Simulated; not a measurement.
# CH6BFGeS at 11 levels of theory: results, times and hardware

CH6BFGeS has 11 atoms, and is taken here as neutral and with spin multiplicity 1. A run at the CCSD(T)/def2-TZVPP level (267 basis functions) took 74 s, on 4 threads of an Intel Xeon 6975P-C (Granite Rapids). Every run below took under five minutes.

Neighbour distances include: Ge–S 2.37 Å, B–Ge 2.09 Å, C–S 1.81 Å, B–S 2.01 Å. Single points, computed with an electronic-structure code. Hardware for each run: 4 threads of an Intel Xeon 6975P-C (Granite Rapids).

| Method | Basis | Energy (hartree) | Correlation energy (hartree) | HOMO–LUMO gap (eV) | Dipole (D) | Wall time | Notes |
| --- | --- | --- | --- | --- | --- | --- | --- |
| BLYP-D4 | def2-TZVPP (267 functions) | −2641.76135 | – | 3.92 | – | 1.4 s |  |
| revPBE-D4 | def2-TZVPP (267 functions) | −2641.48140 | – | 3.97 | – | 1.4 s |  |
| B97M-V | def2-TZVPP (267 functions) | −2641.22823 | – | 4.36 | – | 5.0 s |  |
| r²SCAN-D4 | def2-TZVPP (267 functions) | −2641.62409 | – | 4.34 | 3.06 | 3.2 s | also forces |
| HSE06-D4 | def2-TZVPP (267 functions) | −2641.14985 | – | 5.00 | – | 2.7 s |  |
| PBE0-D4 | def2-TZVPP (267 functions) | −2641.16574 | – | 5.75 | – | 2.5 s |  |
| ωB97X-V | def2-TZVPP (267 functions) | −2641.43508 | – | 9.88 | – | 5.5 s |  |
| B2PLYP | def2-TZVPP (267 functions) | −2641.12064 | – | – | – | 4.2 s | 17 frozen orbitals |
| MP2 | def2-QZVPP (510 functions) | −2639.86135 | −1.30149 | – | – | 19 s | 17 frozen orbitals |
| RPA@PBE | def2-TZVPP (267 functions) | −2640.00804 | −1.58524 | – | – | 3.9 s | 17 frozen orbitals |
| CCSD(T) | def2-TZVPP (267 functions) | −2639.55870 | −1.05918 | – | – | 74 s | 17 frozen orbitals |

On like hardware and at like settings, B2PLYP/def2-TZVPP took about 2.9 times as long as BLYP-D4/def2-TZVPP, RPA@PBE/def2-TZVPP about 2.7 times and CCSD(T)/def2-TZVPP about 51 times. No ratio to BLYP-D4/def2-TZVPP is drawn for r²SCAN-D4/def2-TZVPP or MP2/def2-QZVPP, since the runs differ in settings.

The CCSD(T)/def2-TZVPP run was launched with `dft run in.yaml --threads 4 --pin off --events-out ev --progress --plain --max-ram 10444MiB`.

Times are wall-clock times, each measured once on a shared host, where other jobs can slow it. The times of the program are those of a development build of December 2026. Unless noted, its times include a search for a lower state from other starts. The results hold for the settings shown, and need not be converged.
